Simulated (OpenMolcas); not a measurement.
# GaHSF: results and run times by method

GaHSF (SMILES [F][Ga][SH]) has 4 atoms, and is taken here as neutral and with spin multiplicity 2. A run at the B3LYP/6-31G* level (71 basis functions) took 25 s in OpenMolcas, on 1 thread of an Arm Neoverse V1. Every run below took under a minute.

Neighbour distances: Ga–S 2.39 Å, Ga–F 1.81 Å, S–H 1.33 Å. Single points with forces, run with OpenMolcas 26.06. Settings: unrestricted. Each run used 1 thread of an Arm Neoverse V1.
- HF (def2-SVP, 69 functions): 6.3 s; energy −2420.39850 hartree, dipole 2.21 D
- B3LYP (6-31G*, 71 functions; Cartesian functions): 25 s; energy −2423.30287 hartree, dipole 1.37 D
- PBE0 (def2-SVP, 69 functions): 20 s; energy −2422.59316 hartree, dipole 1.53 D

At the same numerical settings on the same kind of machine, PBE0/def2-SVP took about 3.2 times as long as HF/def2-SVP. No ratio to HF/def2-SVP is drawn for B3LYP/6-31G*, since the runs differ in settings.

The B3LYP/6-31G* run was launched with `pymolcas mol.inp > mol.log`.

Times are wall-clock times, each measured once on a host shared with other jobs, which makes it rough. The results hold for the settings shown, and need not be converged.
